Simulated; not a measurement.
# TiSb2: results and run times by method

The system is a crystal of composition TiSb2. A run at the r²SCAN level (6 atoms, 8×8×4 k mesh) took 46 s, on 1 thread of an Arm Neoverse V2. Every run below took under five minutes.

Cell: 6 atoms, space group P4/nmm, edges of 4.080, 4.080 and 8.233 Å, angles of 90°, 22.84 Å³ per atom. Single points with forces and stress, run with an electronic-structure code. Settings: an 8×8×4 k mesh; no spin polarisation. Hardware for each run: 1 thread of an Arm Neoverse V2.

| Method | Basis | Gap (eV) | Pressure (GPa) | Largest force (eV/Å) | Wall time | Notes |
| --- | --- | --- | --- | --- | --- | --- |
| PBE | PAW, 420 eV | none | 0.0 | 0.003 | 1.9 min | also bands on a path, DOS, Bader charges, populations and fields on a grid |
| r²SCAN | PAW, 500 eV | none | −1.2 | 0.110 | 46 s |  |

No ratio is drawn from the two times, since the runs differ in settings.

The r²SCAN run was launched with `dft run input.yaml --threads 1 --pin off --max-ram 2560MiB --backend cpu --events-out ev --progress --plain --runs-dir out`.

Times are wall-clock times, each measured once on a host shared with other jobs, which makes it rough. The times of the program are those of a development build of December 2026. Results belong to these settings; their convergence is not shown here.
